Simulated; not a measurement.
# RuNOCl5 at 8 levels of theory: results, times and hardware

RuNOCl5 has 8 atoms, and is taken here with a charge of −2 and with spin multiplicity 1. A run at the RPA@PBE/def2-TZVPD level (347 basis functions) finished in 38 s, on 4 threads of an Arm Neoverse N1, building on an earlier run. Every run below took under a minute.

Neighbour distances: Ru–Cl 2.39 to 2.44 Å, Ru–N 1.70 Å, N–O 1.16 Å. Single points, run with an electronic-structure code. Settings: no search from other starts. Hardware for each run: 4 threads of an Arm Neoverse N1.

| Method | Basis | Energy (hartree) | Correlation energy (hartree) | HOMO–LUMO gap (eV) | Wall time | Notes |
| --- | --- | --- | --- | --- | --- | --- |
| LDA | def2-TZVPD (347 functions) | −2517.78060 | – | 1.83 | 7.0 s | core potential; started from an earlier run |
| PBE-D4 | def2-TZVPD (347 functions) | −2525.27471 | – | 1.89 | 12 s | core potential; started from an earlier run |
| r²SCAN-D4 | def2-TZVPD (347 functions) | −2526.12263 | – | 2.17 | 31 s | core potential; started from an earlier run |
| HF | STO-3G (82 functions) | −6798.26448 | – | 10.95 | 3.7 s |  |
| B3LYP-D4 | def2-TZVPD (347 functions) | −2526.39181 | – | 3.68 | 30 s | core potential; started from an earlier run |
| PBE0-D4 | def2-TZVPD (347 functions) | −2525.35931 | – | 4.13 | 44 s | core potential; started from an earlier run; also forces |
| MP2 | def2-TZVPD (347 functions) | −2523.20762 | −2.08438 | – | 55 s | 27 frozen orbitals; core potential; started from an earlier run |
| RPA@PBE | def2-TZVPD (347 functions) | −2524.01357 | −3.03036 | – | 38 s | 27 frozen orbitals; core potential; started from an earlier run |

No ratio to PBE-D4/def2-TZVPD is drawn for the higher levels, because of different settings or a start from an earlier run. The highest filled level lies above zero in at least one run, where the extra charge is then held only by the finite basis.

The RPA@PBE/def2-TZVPD run was launched with `dft run in.yaml --threads 4 --pin off --events-out ev --progress --plain --max-ram 8704MiB`.

Times are wall-clock times, each measured once on a shared host, where other jobs can slow it. The times of the program are those of a development build of December 2026. Results belong to these settings; their convergence is not shown here.
